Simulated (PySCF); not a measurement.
Timings for GdH6O3: revPBE and TPSSh

GdH6O3 has 10 atoms, and is taken here with a charge of +2 and with spin multiplicity 1. A run at the TPSSh level (103 basis functions) needed 12 s in PySCF, on 2 threads of an Intel Xeon Platinum 8488C (Sapphire Rapids), building on an earlier run.

Neighbour distances: Gd–O 2.48 Å, O–H 0.97 Å. Single points with forces, computed with PySCF 2.14.0. Settings: Gd lcecp-0-SVP with ECP54, O def2-SVP, H def2-SVP (103 functions); density fitting; 8 f electrons in the core, outside the multiplicity; started from an earlier run. Each one ran with 2 threads of an Intel Xeon Platinum 8488C (Sapphire Rapids).

Method  Energy (hartree)  HOMO–LUMO gap (eV)  Wall time
revPBE  −258.52213        6.33                7.7 s
TPSSh   −258.55373        7.76                12 s

No cost ratio is given, because of a start from an earlier run.

The TPSSh run was launched with:
    OMP_NUM_THREADS=2 python run.py

Each time is the wall time of a single run on a host shared with other jobs, which makes it rough. The results hold for the settings shown, and need not be converged.
